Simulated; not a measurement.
# C6H6BN at 3 levels of theory: results, times and hardware

C6H6BN (SMILES C#CB1C=CC(N)=C1) has 14 atoms, and is taken here as neutral and with spin multiplicity 1. A run at the CCSD(T)/def2-SVP level (142 basis functions) took 45 s, on 2 threads of an Intel Xeon Platinum 8259CL (Cascade Lake). Every run below took under a minute.

Neighbour distances include: C–N 1.35 Å, C–C 1.22 to 1.51 Å, B–C 1.52 to 1.62 Å, N–H 1.01 Å. Single points, computed with an electronic-structure code. Each one ran with 2 threads of an Intel Xeon Platinum 8259CL (Cascade Lake).

| Method | Basis | Energy (hartree) | Correlation energy (hartree) | Wall time | Notes |
| --- | --- | --- | --- | --- | --- |
| MP2 | def2-TZVPP (332 functions) | −311.08767 | −1.21857 | 23 s | 8 frozen orbitals |
| CCSD(T) | def2-SVP (142 functions) | −310.62528 | −1.10088 | 45 s | 8 frozen orbitals |

No cost ratio is given, since the runs differ in settings.

Another geometry was used too. Neighbour distances include: C–N 1.35 Å, C–C 1.21 to 1.49 Å, B–C 1.50 to 1.60 Å, N–H 1.00 to 1.01 Å. Single point, run with an electronic-structure code. Settings: def2-SVP (142 functions); no search from other starts. r²SCAN-D4 took 3.3 s on 2 threads of an Intel Xeon Platinum 8259CL (Cascade Lake). Result: energy −311.34487 hartree, HOMO–LUMO gap 1.88 eV.

The CCSD(T)/def2-SVP run was launched with `dft run input.yaml --threads 2 --pin off --max-ram 5220MiB --events-out events.jsonl --progress --plain --runs-dir runs`.

Times are wall-clock times, each measured once on a shared host, where other jobs can slow it. The times of the program are those of a development build of December 2026. Unless noted, its times include a search for a lower state from other starts. The results hold for the settings shown, and need not be converged.
